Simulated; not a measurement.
# Timings for C2H2SSi: HF and r²SCAN

C2H2SSi (SMILES [c]1cs[siH-]1) has 6 atoms, and is taken here with a charge of −1 and with spin multiplicity 2. A run at the r²SCAN-D4/def2-SVPD level (107 basis functions) needed 6.0 s, on 2 threads of an Intel Xeon at 2.5 GHz (Skylake/Cascade Lake).

Neighbour distances include: Si–S 2.29 Å, C–S 1.81 Å, Si–C 1.89 Å, C–C 1.33 Å. Single points, run with an electronic-structure code. Settings: unrestricted. Each one ran with 2 threads of an Intel Xeon at 2.5 GHz (Skylake/Cascade Lake).

| Method | Basis | Energy (hartree) | Wall time | Notes |
| --- | --- | --- | --- | --- |
| r²SCAN-D4 | def2-SVPD (107 functions) | −764.65684 | 6.0 s | no search from other starts |
| HF | STO-3G (30 functions) | −754.45992 | 0.88 s |  |

No ratio is drawn from the two times, since the runs differ in settings. The highest filled level lies above zero in at least one run, where the extra charge is then held only by the finite basis. ⟨S²⟩ of the unrestricted determinant reaches 1.14, against 0.75 for a pure spin state.

The r²SCAN-D4/def2-SVPD run was launched with `dft run input.yaml --threads 2 --pin off --max-ram 4350MiB --events-out events.jsonl --progress --plain --runs-dir runs`.

Times are wall-clock times, each measured once on a host shared with other jobs, which makes it rough. The times of the program are those of a development build of December 2026. Unless noted, its times include a search for a lower state from other starts. Results belong to these settings; their convergence is not shown here.
